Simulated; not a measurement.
# What HF and r²SCAN cost for CH5AlClIn

CH5AlClIn has 9 atoms, and is taken here as neutral and with spin multiplicity 1. A run at the r²SCAN-D4/def2-SVP level (101 basis functions) finished in 2.3 s, on 2 threads of an Arm Neoverse V2.

Neighbour distances include: In–Al 3.00 Å, Al–Cl 2.04 Å, Al–C 2.10 Å, Al–H 1.56 to 1.70 Å. Single points, computed with an electronic-structure code. Each run used 2 threads of an Arm Neoverse V2.
- r²SCAN-D4 (def2-SVP, 101 functions; no search from other starts; core potential): 2.3 s; energy −933.68910 hartree
- HF (STO-3G, 55 functions): 0.48 s; energy −6416.82037 hartree

No ratio is drawn from the two times, since the runs differ in settings.

The r²SCAN-D4/def2-SVP run was launched with `dft run input.yaml --threads 2 --pin off --max-ram 4350MiB --events-out events.jsonl --progress --plain --runs-dir runs`.

Times are wall-clock times, each measured once on a host shared with other jobs, which makes it rough. The times of the program are those of a development build of December 2026. Unless noted, its times include a search for a lower state from other starts. Results belong to these settings; their convergence is not shown here.
